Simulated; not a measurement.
# The cost of calculations on GeNH6OF

GeNH6OF has 10 atoms, and is taken here as neutral and with spin multiplicity 1. A geometry optimisation at the PBE0/def2-SVP level (104 basis functions) finished in 22 s, on 2 threads of an Arm Neoverse V2.

Neighbour distances at the start include: Ge–F 1.71 Å, Ge–O 1.77 Å, Ge–H 1.53 to 1.54 Å, O–H 0.96 Å. No bond of normal length joins GeH3OF and NH3, which come within 2.12 Å. Geometry optimisation, computed with an electronic-structure code. Settings: def2-SVP (104 functions). PBE0 took 22 s on 2 threads of an Arm Neoverse V2. Result: energy −2309.53249 hartree, dipole 3.66 D.

Neighbour distances at the start include: Ge–F 1.78 Å, Ge–O 1.79 Å, Ge–H 1.55 Å, O–H 0.98 Å. No bond of normal length joins GeH3OF and NH3, which come within 2.21 Å. Geometry optimisation, run with an electronic-structure code. Settings: def2-mTZVP (116 functions). BLYP-D4 took 36 s on 2 threads of an Arm Neoverse V2. Result: energy −2310.59346 hartree, dipole 2.51 D.

The PBE0/def2-SVP run was launched with `dft run input.yaml --threads 2 --pin off --max-ram 3072MiB --backend cpu --events-out ev --progress --plain --runs-dir out`.

Each time is the wall time of a single run on a host shared with other jobs, which makes it rough. The program was a development build of December 2026, and later builds may differ in speed. Unless noted, its times include a search for a lower state from other starts. The results hold for the settings shown, and need not be converged.
